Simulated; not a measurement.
# The cost of calculations on C12H8S5

C12H8S5 (SMILES Sc1ccc(-c2ccc(-c3ccc(S)s3)s2)s1) has 25 atoms, and is taken here as neutral and with spin multiplicity 1. A run at the CCSD(T)/def2-SVP level (298 basis functions) needed 25 s, on one NVIDIA H100 GPU and 2 threads of an AMD EPYC 7R13 (Zen 3), building on an earlier run.

Neighbour distances: C–S 1.74 to 1.76 Å, C–C 1.39 to 1.44 Å, S–H 1.36 Å, C–H 1.10 Å. Single points, run with an electronic-structure code. Settings: no search from other starts. Each one ran with one NVIDIA H100 GPU and 2 threads of an AMD EPYC 7R13 (Zen 3).

| Method | Basis | Energy (hartree) | Correlation energy (hartree) | HOMO–LUMO gap (eV) | Dipole (D) | Wall time | Notes |
| --- | --- | --- | --- | --- | --- | --- | --- |
| PBE-D4 | def2-TZVP (605 functions) | −2451.88577 | – | 1.91 | 0.79 | 13 s | density fitting; started from an earlier run; also forces |
| r²SCAN-D4 | def2-TZVP (605 functions) | −2452.88578 | – | 2.07 | – | 11 s | density fitting; started from an earlier run |
| HF | 6-31G (189 functions) | −2446.18019 | – | 7.99 | – | 5.5 s |  |
| B3LYP-D4 | 6-31G (189 functions) | −2452.77508 | – | 3.13 | – | 8.0 s |  |
| PBE0-D4 | def2-TZVP (605 functions) | −2452.05810 | – | 3.29 | – | 12 s | density fitting; started from an earlier run |
| ωB97M-V | def2-TZVP (605 functions) | −2452.98783 | – | 6.85 | – | 12 s | density fitting; started from an earlier run |
| MP2 | def2-TZVP (605 functions) | −2449.61351 | −2.73705 | – | – | 13 s | 37 frozen orbitals; started from an earlier run |
| RPA@PBE | def2-TZVP (605 functions) | −2450.98977 | −4.29560 | – | – | 13 s | 37 frozen orbitals; started from an earlier run |
| CCSD(T) | def2-SVP (298 functions) | −2448.10883 | −2.42626 | – | – | 25 s | 37 frozen orbitals; started from an earlier run |

No ratio to PBE-D4/def2-TZVP is drawn for the higher levels, since the runs differ in settings.

The CCSD(T)/def2-SVP run was launched with `dft run in.yaml --threads 2 --pin off --events-out ev --progress --plain --max-ram 32768MiB --backend cuda --devices 0, --max-vram 18GiB`.

Each time is the wall time of a single run on a host shared with other jobs, which makes it rough. Other jobs may have used the GPU too. The program was a development build of December 2026, and later builds may differ in speed. The results hold for the settings shown, and need not be converged.
